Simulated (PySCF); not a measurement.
# C4H9Cl2NSe2: results and run times by method

C4H9Cl2NSe2 (SMILES CC(C)(C)N([Se]Cl)[Se]Cl) has 18 atoms, and is taken here as neutral and with spin multiplicity 1. An NMR calculation at the PBE0/pcSseg-1 level (260 basis functions) took 76 s in PySCF, on 1 thread of an Intel Xeon Platinum 8488C (Sapphire Rapids). Every run below took under five minutes.

Neighbour distances include: Se–Cl 2.21 Å, N–Se 1.81 Å, C–N 1.51 Å, C–C 1.53 Å. NMR calculations, run with PySCF 2.14.0 (with in-house routines). Settings: pcSseg-1 (260 functions); density fitting. Each run used 1 thread of an Intel Xeon Platinum 8488C (Sapphire Rapids).

| Method | Mean C shielding (ppm) | Mean H shielding (ppm) | HOMO–LUMO gap (eV) | Wall time | Notes |
| --- | --- | --- | --- | --- | --- |
| PBE0 | 141.1 | 29.62 | 4.12 | 76 s | continuum solvent, dimethylsulfoxide |
| WP04 | 127.9 | 30.00 | 3.11 | 81 s | continuum solvent, chloroform |
| ωB97X-D | 141.8 | 29.78 | 7.67 | 1.9 min | continuum solvent, chloroform |

No ratio to PBE0 is drawn for WP04 or ωB97X-D, since the runs differ in settings.

Times are wall-clock times, each measured once on a host shared with other jobs, which makes it rough. The results hold for the settings shown, and need not be converged.
